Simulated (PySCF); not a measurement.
# The cost of calculations on C5H7F

C5H7F (SMILES C#CCCCF) has 13 atoms, and is taken here as neutral and with spin multiplicity 1. A run at the B3LYP/def2-TZVP level (228 basis functions) needed 18 s in PySCF, on 1 thread of an Arm Neoverse N1. Every run below took under a minute.

Neighbour distances: C–F 1.37 Å, C–C 1.20 to 1.53 Å, C–H 1.05 to 1.10 Å. TDDFT calculation with polarisability and fields on a grid, run with PySCF 2.14.0 (with in-house routines). Settings: def2-SVPD (179 functions); density fitting. ωB97X-D (6 singlets) took 34 s on 1 thread of an Arm Neoverse N1. Result: lowest singlet excitation 6.77 eV, HOMO–LUMO gap 12.05 eV.

The geometry is the same as above. Single point, run with PySCF 2.14.0 (with in-house routines). Settings: def2-TZVP (228 functions); density fitting. B3LYP took 18 s on 1 thread of an Arm Neoverse N1. Result: energy −294.63717 hartree, HOMO–LUMO gap 8.15 eV, dipole 1.67 D.

Times are wall-clock times, each measured once on a host shared with other jobs, which makes it rough. The results hold for the settings shown, and need not be converged.
